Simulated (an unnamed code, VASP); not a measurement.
# Timings for BC53: HSE06 and more

The system is a supercell of composition BC53. A run at the HSE06 level (54 atoms, 1×1×1 shifted k mesh) took 65 s in the unnamed code, on one NVIDIA H100 GPU and 4 threads of an AMD EPYC 7R13 (Zen 3), building on an earlier run.

Cell: 54 atoms, edges of 7.577 Å, angles of 60°, 5.70 Å³ per atom. Single points with forces, computed with the unnamed code. Settings: spin-polarised; total moment held. Each run used one NVIDIA H100 GPU and 4 threads of an AMD EPYC 7R13 (Zen 3).

| Method | Basis | k mesh | Gap (eV) | Largest force (eV/Å) | Net moment (μB) | Wall time | Notes |
| --- | --- | --- | --- | --- | --- | --- | --- |
| r²SCAN | PAW (an earlier set), 500 eV | 2×2×2 shifted | none | 0.139 | 1.00 | 29 s |  |
| HSE06 | PAW (an earlier set), 420 eV | 1×1×1 shifted | – | 1.118 | – | 65 s | started from an earlier run; also populations, field gradients and analysis of states |

No cost ratio is given, since the runs differ in settings. At one k point in this cell, the results of HSE06 may be off.

Another structure of this composition, at the start: 54 atoms, edges of 7.566 Å, angles of 60°, 5.67 Å³ per atom. Relaxation of the atoms, computed with VASP 6.6.1. Further output: populations. Settings: plane waves to 450 eV with PAW (B, C); a 1×1×1 k mesh; spin-polarised; total moment held. PBE result: net moment 1.00 μB.

Times are wall-clock times, each measured once on a shared host, where other jobs can slow it. Other jobs may have used the GPU too. The unnamed code was a development build of December 2026, and later builds may differ in speed. With spin, its times can include a search for a lower state. The 1×1×1 and 2×2×2 meshes are coarse, and a denser one would cost more. Results belong to these settings; their convergence is not shown here.
